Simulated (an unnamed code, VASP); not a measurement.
MgCdSe2 at 5 levels of theory: results, times and hardware

The system is a crystal of composition MgCdSe2. A run at the G₀W₀@PBE level (4 atoms, 6×6×2 k mesh) took 30 min in VASP, with 1 MPI rank on an AMD EPYC (Zen 5).

Cell: 4 atoms, space group P3m1, edges of 4.282, 4.282 and 6.949 Å, angles of 90°, 90° and 120°, 27.58 Å³ per atom. Single points, computed with VASP 6.6.1. Settings: no spin polarisation.

Method       Basis                              k mesh  Gap (eV)  Pressure (GPa)  Largest force (eV/Å)  Wall time  Hardware                      Notes
PBE          PAW (Cd, Mg, Se), 600 eV           6×6×2   1.37      1.4             0.062                 23 s       1 MPI rank, Intel Xeon        also forces and stress
r²SCAN       PAW (Cd, Mg, Se), 660 eV           4×4×4   1.90      0.1             0.065                 2.3 min    1 MPI rank, AMD EPYC (Zen 5)  also forces, stress and fields on a grid
HSE06        PAW (Cd, Mg, Se), 520 eV           6×6×2   2.32      0.2             0.026                 40 min     1 MPI rank, AMD EPYC (Zen 5)  also forces and stress
G₀W₀@PBE     PAW (Cd_GW, Mg_GW, Se_GW), 500 eV  6×6×2   2.31      –               –                     30 min     1 MPI rank, AMD EPYC (Zen 5)  192 bands; screening to 80 eV; PRECFOCK = Fast
G₀W₀@r²SCAN  PAW (Cd_GW, Mg_GW, Se_GW), 500 eV  6×6×2   2.53      –               –                     45 min     1 MPI rank, AMD EPYC (Zen 5)  302 bands; screening to 60 eV; PRECFOCK = Fast

No ratio to PBE is drawn for the higher levels, since the runs differ in hardware and settings. The 2.31 eV of G₀W₀@PBE is a quasiparticle gap; its starting point has 1.36 eV. The times of r²SCAN and HSE06 include a first step with PBE, which took 25 s and 21 s. Of the 45 min for G₀W₀@r²SCAN, the GW step itself took 29 min.

The cell is the same as above. Single points, computed with the unnamed code. Settings: no spin polarisation.

Method    Basis        k mesh   Gap (eV)  Pressure (GPa)  Largest force (eV/Å)  Hardware                    Notes
PBE       PAW, 420 eV  12×12×4  1.38      1.3             0.028                 2 threads, Arm Neoverse V1  also forces, stress and bands on a path
r²SCAN    PAW, 500 eV  6×6×4    1.91      0.0             0.003                 2 threads, Arm Neoverse V1  also forces and stress
HSE06     PAW, 420 eV  6×6×2    2.32      0.2             0.015                 4 threads, Arm Neoverse V2  also forces, stress and bands on a path
G₀W₀@PBE  PAW, 420 eV  6×6×2    2.35      –               –                     2 threads, Arm Neoverse V1  415 empty bands; screening to 140 eV; contour deformation

No ratio to PBE is drawn for r²SCAN, HSE06 or G₀W₀@PBE, since the runs differ in hardware or settings. The 2.35 eV of G₀W₀@PBE is a quasiparticle gap; its starting point has 1.38 eV.

Starting cell: 4 atoms, space group P3m1, edges of 4.321, 4.321 and 7.009 Å, angles of 90°, 90° and 120°, 28.34 Å³ per atom. Relaxation of cell and atoms, computed with VASP 6.6.1. Settings: plane waves to 660 eV with PAW (Cd, Mg, Se); a 6×6×4 k mesh; no spin polarisation. r²SCAN took 13 min with 1 MPI rank on an Intel Xeon. Result: relaxed volume 27.57 Å³/atom, gap 1.90 eV.

The time of r²SCAN includes a first relaxation with PBE, which took 92 s.

Each step of the G₀W₀@PBE (VASP) run was launched with:
    mpirun -np 1 vasp_std > vasp.out

Each time is the wall time of a single run on a shared host, where other jobs can slow it. Gaps are read on the k mesh, which can miss the band edges. The results hold for the settings shown, and need not be converged.
